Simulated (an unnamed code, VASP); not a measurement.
# The cost of calculations on SrSi17N24

The system is a supercell of composition SrSi17N24 with a charge of −2 per cell. A run at the HSE06 level (42 atoms, 1×1×1 shifted k mesh) took 36 s in the unnamed code, on 7 threads of an Arm Neoverse V2.

Cell: 42 atoms, edges of 7.625, 7.625 and 8.731 Å, angles of 90°, 90° and 120°, 10.47 Å³ per atom. Single points with forces, populations and analysis of states, run with the unnamed code. Settings: a 1×1×1 shifted k mesh; no spin polarisation; symmetry off.

| Method | Basis | Gap (eV) | Largest force (eV/Å) | Wall time | Hardware |
| --- | --- | --- | --- | --- | --- |
| LDA | PAW, 420 eV | 4.43 | 0.215 | 4.9 s | 1 × NVIDIA H100 + 2 threads, AMD EPYC 7R13 (Zen 3) |
| PBE | PAW, 420 eV | 4.56 | 0.068 | 2.1 s | 1 × NVIDIA H100 + 2 threads, AMD EPYC 7R13 (Zen 3) |
| r²SCAN | PAW, 500 eV | 5.13 | 0.395 | 3.7 s | 1 × NVIDIA H100 + 2 threads, AMD EPYC 7R13 (Zen 3) |
| HSE06 | PAW, 420 eV | 6.00 | 0.332 | 36 s | 7 threads, Arm Neoverse V2 |
| PBE0 | PAW, 420 eV | 6.78 | 0.349 | 8.7 s | 1 × NVIDIA H100 + 2 threads, AMD EPYC 7R13 (Zen 3) |

No ratio to PBE is drawn for r²SCAN, HSE06 or PBE0, because of different hardware or settings or a GPU on a shared host. From PBE to HSE06 the gap goes from 4.56 to 6.00 eV. A busy host probably lengthened the run of LDA.

The cell is the same as above. Single points with forces and stress, run with VASP 6.6.1. Settings: no spin polarisation. Hardware for each run: 1 MPI rank on an AMD EPYC (Zen 5).

| Method | Basis | k mesh | Largest force (eV/Å) | Notes |
| --- | --- | --- | --- | --- |
| PBE | PAW (N, Si, Sr_sv), 520 eV | 1×1×1 shifted | 0.156 | symmetry off |
| r²SCAN | PAW (N, Si, Sr_sv), 580 eV | 1×1×1 shifted | 0.487 | symmetry off |
| HSE06 | PAW (N, Si, Sr_sv), 520 eV | 1×1×1 | 0.660 | PRECFOCK = Fast; also fields on a grid |

The HSE06 (unnamed code) run was launched with `dft run in.yaml --threads 7 --pin off --max-ram 13300MiB --runs-dir r --events-out ev --progress --plain`.

Times are wall-clock times, each measured once on a host shared with other jobs, which makes it rough. Other jobs may have used the GPU too. The times of the unnamed code are those of a development build of December 2026. Gaps lie between the cell's highest filled and lowest empty level on the k mesh. The 1×1×1 mesh is coarse, and a denser one would cost more. The results hold for the settings shown, and need not be converged.
